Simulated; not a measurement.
# CHMg2Te at 2 levels of theory: results, times and hardware

CHMg2Te (SMILES [Te][Mg-]1[CH+][Mg]1) has 5 atoms, and is taken here as neutral and with spin multiplicity 2. A run at the r²SCAN-D4/def2-SVP level (81 basis functions) finished in 5.4 s, on 1 thread of an Intel Xeon 6975P-C (Granite Rapids). Every run below took under ten seconds.

Neighbour distances: Mg–Te 2.51 Å, Mg–Mg 2.94 Å, Mg–C 2.00 to 2.21 Å, C–H 1.14 Å. Single points, run with an electronic-structure code. Settings: unrestricted. Each run used 1 thread of an Intel Xeon 6975P-C (Granite Rapids).

| Method | Basis | Energy (hartree) | Wall time | Notes |
| --- | --- | --- | --- | --- |
| r²SCAN-D4 | def2-SVP (81 functions) | −706.63299 | 5.4 s | no search from other starts; core potential |
| HF | STO-3G (51 functions) | −6979.20258 | 8.4 s |  |

No cost ratio is given, since the runs differ in settings. ⟨S²⟩ of the unrestricted determinant reaches 1.87, against 0.75 for a pure spin state.

The r²SCAN-D4/def2-SVP run was launched with `dft run input.yaml --threads 1 --pin off --max-ram 2610MiB --events-out events.jsonl --progress --plain --runs-dir runs`.

Each time is the wall time of a single run on a host shared with other jobs, which makes it rough. The times of the program are those of a development build of December 2026. Unless noted, its times include a search for a lower state from other starts. The results hold for the settings shown, and need not be converged.
